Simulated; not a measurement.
What LDA and CCSD(T) cost for C3H10GaN

C3H10GaN (SMILES C[NH][Ga]([CH3])[CH3]) has 15 atoms, and is taken here as neutral and with spin multiplicity 1. A run at the CCSD(T)/def2-TZVPP level (312 basis functions) took 6.5 s, on one NVIDIA H100 GPU and 2 threads of an AMD EPYC 7R13 (Zen 3). Every run below took under ten seconds.

Neighbour distances include: Ga–N 1.83 Å, Ga–C 1.97 Å, C–N 1.44 Å, N–H 1.01 Å. Single points, run with an electronic-structure code. Each one ran with one NVIDIA H100 GPU and 2 threads of an AMD EPYC 7R13 (Zen 3).

Method     Basis                       Energy (hartree)  Correlation energy (hartree)  HOMO–LUMO gap (eV)  Dipole (D)  Wall time  Notes
LDA        def2-TZVPP (312 functions)  −2095.40000       –                             4.35                –           3.7 s
BLYP-D4    def2-TZVPP (312 functions)  −2100.02955       –                             4.39                –           6.0 s
B97M-V     def2-TZVPP (312 functions)  −2099.65637       –                             4.83                –           5.5 s
r²SCAN-D4  def2-TZVPP (312 functions)  −2099.91858       –                             4.94                0.30        4.8 s      also forces
HSE06-D4   def2-TZVPP (312 functions)  −2099.56274       –                             5.72                –           4.2 s
PBE0-D4    def2-TZVPP (312 functions)  −2099.57473       –                             6.49                –           3.4 s
ωB97X-V    def2-TZVPP (312 functions)  −2099.80681       –                             10.79               –           6.5 s
B2PLYP     def2-TZVPP (312 functions)  −2099.50820       –                             –                   –           5.5 s      13 frozen orbitals
MP2        def2-QZVPP (617 functions)  −2098.54111       −1.28349                      –                   –           8.5 s      13 frozen orbitals
RPA@PBE    def2-TZVPP (312 functions)  −2098.75802       −1.61682                      –                   –           3.7 s      13 frozen orbitals
CCSD(T)    def2-TZVPP (312 functions)  −2098.27788       −1.06909                      –                   –           6.5 s      13 frozen orbitals

No ratio to LDA/def2-TZVPP is drawn for the higher levels, because of different settings or a GPU on a shared host.

The CCSD(T)/def2-TZVPP run was launched with:
    dft run in.yaml --threads 2 --pin off --events-out ev --progress --plain --max-ram 32768MiB --backend cuda --devices 0, --max-vram 18GiB

Each time is the wall time of a single run on a host shared with other jobs, which makes it rough. Other jobs may have used the GPU too. The times of the program are those of a development build of December 2026. Unless noted, its times include a search for a lower state from other starts. Results belong to these settings; their convergence is not shown here.
